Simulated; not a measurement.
CHF2OZn at 2 levels of theory: results, times and hardware

CHF2OZn has 6 atoms, and is taken here with a charge of +1 and with spin multiplicity 1. A run at the r²SCAN-D4/def2-SVP level (92 basis functions) took 3.9 s, on 1 thread of an Intel Xeon at 2.5 GHz (Skylake/Cascade Lake). Every run below took under ten seconds.

Neighbour distances: Zn–C 2.23 Å, C–F 1.30 to 1.31 Å, C–O 1.28 Å, O–H 0.98 Å. Single points, run with an electronic-structure code. Hardware for each run: 1 thread of an Intel Xeon at 2.5 GHz (Skylake/Cascade Lake).

Method     Basis                    Energy (hartree)  HOMO–LUMO gap (eV)  Wall time  Notes
r²SCAN-D4  def2-SVP (92 functions)  −2092.03532       2.89                3.9 s      no search from other starts
HF         STO-3G (39 functions)    −2064.93687       –                   2.9 s

No ratio is drawn from the two times, since the runs differ in settings.

The r²SCAN-D4/def2-SVP run was launched with:
    dft run input.yaml --threads 1 --pin off --max-ram 2610MiB --events-out events.jsonl --progress --plain --runs-dir runs

Times are wall-clock times, each measured once on a host shared with other jobs, which makes it rough. The times of the program are those of a development build of December 2026. Unless noted, its times include a search for a lower state from other starts. Results belong to these settings; their convergence is not shown here.
